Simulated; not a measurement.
# How long does PBE0 take for BSiCl5?

BSiCl5 has 7 atoms, and is taken here with a charge of +1 and with spin multiplicity 2. A run at the PBE0/def2-SVPD level (179 basis functions) took 34 s, on 2 threads of an Intel Xeon Platinum 8375C (Ice Lake). Every run below took under a minute.

Neighbour distances: Si–Cl 2.03 to 2.04 Å, B–Cl 1.73 Å, B–Si 2.02 Å. Single point, computed with an electronic-structure code. Settings: STO-3G (59 functions); unrestricted. CCSD (31 frozen orbitals) took 12 s on 4 threads of an Arm Neoverse V1. Result: energy −2582.89916 hartree, correlation energy −0.15436 hartree.

Another geometry was used too. Neighbour distances: Si–Cl 2.05 Å, B–Cl 1.74 Å, B–Si 2.02 Å. Single point, computed with an electronic-structure code. Settings: def2-SVPD (179 functions); unrestricted. PBE0 took 34 s on 2 threads of an Intel Xeon Platinum 8375C (Ice Lake). Result: energy −2613.48621 hartree.

The PBE0/def2-SVPD run was launched with `dft run input.yaml --threads 2 --pin off --max-ram 5220MiB --events-out events.jsonl --progress --plain --runs-dir runs`.

Each time is the wall time of a single run on a shared host, where other jobs can slow it. The program was a development build of December 2026, and later builds may differ in speed. Unless noted, its times include a search for a lower state from other starts. The results hold for the settings shown, and need not be converged.
